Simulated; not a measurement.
# BSnPH8 at 4 levels of theory: results, times and hardware

BSnPH8 (SMILES [PH3+][BH2-][SnH3]) has 11 atoms, and is taken here as neutral and with spin multiplicity 1. A run at the CCSD(T)/def2-SVP level (98 basis functions) took 6.9 s, on 2 threads of an Arm Neoverse V2.

Neighbour distances include: B–Sn 2.26 Å, B–P 1.90 Å, Sn–H 1.72 to 1.73 Å, P–H 1.42 Å. Single points, run with an electronic-structure code. Settings: core potential. Hardware for each run: 2 threads of an Arm Neoverse V2.

| Method | Basis | Energy (hartree) | Correlation energy (hartree) | HOMO–LUMO gap (eV) | Dipole (D) | Wall time | Notes |
| --- | --- | --- | --- | --- | --- | --- | --- |
| PBE0 | def2-TZVPD (208 functions) | −585.12578 | – | 6.64 | 4.52 | 7.5 s | also forces |
| MP2 | def2-TZVPP (235 functions) | −584.04601 | −0.64331 | – | – | 5.1 s | 10 frozen orbitals |
| CCSD(T) | def2-SVP (98 functions) | −583.68217 | −0.43851 | – | – | 6.9 s | 10 frozen orbitals |

No ratio to PBE0/def2-TZVPD is drawn for MP2/def2-TZVPP or CCSD(T)/def2-SVP, since the runs differ in settings.

Another geometry was used too. Neighbour distances include: B–Sn 2.26 Å, B–P 1.88 Å, Sn–H 1.68 to 1.69 Å, P–H 1.38 to 1.39 Å. Single point, run with an electronic-structure code. Settings: def2-SVP (98 functions); no search from other starts; core potential. r²SCAN-D4 took 1.6 s on 2 threads of an Arm Neoverse V2. Result: energy −585.15956 hartree.

The CCSD(T)/def2-SVP run was launched with `dft run input.yaml --threads 2 --pin off --max-ram 4350MiB --events-out events.jsonl --progress --plain --runs-dir runs`.

Each time is the wall time of a single run on a shared host, where other jobs can slow it. The times of the program are those of a development build of December 2026. Unless noted, its times include a search for a lower state from other starts. Results belong to these settings; their convergence is not shown here.
